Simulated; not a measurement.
# C4H5BF2O2 at 3 levels of theory: results, times and hardware

C4H5BF2O2 (SMILES CC1=[O+]C=C[B-](F)(F)O1) has 14 atoms, and is taken here as neutral and with spin multiplicity 1. A run at the CCSD(T)/def2-SVP level (151 basis functions) took 68 s, on 4 threads of an Arm Neoverse V1.

Neighbour distances include: C–O 1.24 to 1.41 Å, B–F 1.36 Å, B–O 1.66 Å, C–C 1.33 to 1.49 Å. Single points, computed with an electronic-structure code. Each run used 4 threads of an Arm Neoverse V1.

| Method | Basis | Energy (hartree) | Correlation energy (hartree) | Wall time | Notes |
| --- | --- | --- | --- | --- | --- |
| MP2 | def2-TZVPP (349 functions) | −529.72016 | −1.68754 | 12 s | 9 frozen orbitals |
| CCSD(T) | def2-SVP (151 functions) | −528.82104 | −1.41798 | 68 s | 9 frozen orbitals |

No ratio is drawn from the two times, since the runs differ in settings.

Another geometry was used too. Neighbour distances include: C–O 1.23 to 1.40 Å, B–F 1.36 Å, B–O 1.65 Å, C–C 1.32 to 1.50 Å. Single point, computed with an electronic-structure code. Settings: def2-SVP (151 functions); no search from other starts. r²SCAN-D4 took 2.3 s on 4 threads of an Arm Neoverse V1. Result: energy −529.89275 hartree.

The CCSD(T)/def2-SVP run was launched with `dft run input.yaml --threads 4 --pin off --max-ram 7830MiB --events-out events.jsonl --progress --plain --runs-dir runs`.

Each time is the wall time of a single run on a host shared with other jobs, which makes it rough. The program was a development build of December 2026, and later builds may differ in speed. Unless noted, its times include a search for a lower state from other starts. The results hold for the settings shown, and need not be converged.
